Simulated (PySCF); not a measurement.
Timings for GaB2NH6: PBE, B3LYP and more

GaB2NH6 (SMILES B[N](B)[GaH2]) has 10 atoms, and is taken here as neutral and with spin multiplicity 1. An NMR calculation at the B3LYP/pcSseg-2 level (255 basis functions) took 19 s in PySCF, on 1 thread of an Intel Xeon 6975P-C (Granite Rapids).

Neighbour distances: Ga–N 1.89 Å, B–N 1.43 Å, Ga–H 1.56 Å, B–H 1.21 Å. NMR calculations, computed with PySCF 2.14.0 (with in-house routines). Settings: pcSseg-2 (255 functions); density fitting.

Method  Mean H shielding (ppm)  HOMO–LUMO gap (eV)  Wall time  Hardware
B97-D   25.34                   4.68                24 s       1 thread, Intel Xeon 6975P-C (Granite Rapids)
PBE     24.89                   4.54                25 s       1 thread, Intel Xeon 6975P-C (Granite Rapids)
B3LYP   25.38                   6.22                19 s       1 thread, Intel Xeon 6975P-C (Granite Rapids)
PBE0    25.17                   6.69                28 s       1 thread, Arm Neoverse V1

With matching settings and hardware, B3LYP took about 0.76 times as long as PBE. A ratio under one can come from fewer iterations or a quieter host. No ratio to PBE is drawn for PBE0, since the runs differ in hardware.

Times are wall-clock times, each measured once on a shared host, where other jobs can slow it. Results belong to these settings; their convergence is not shown here.
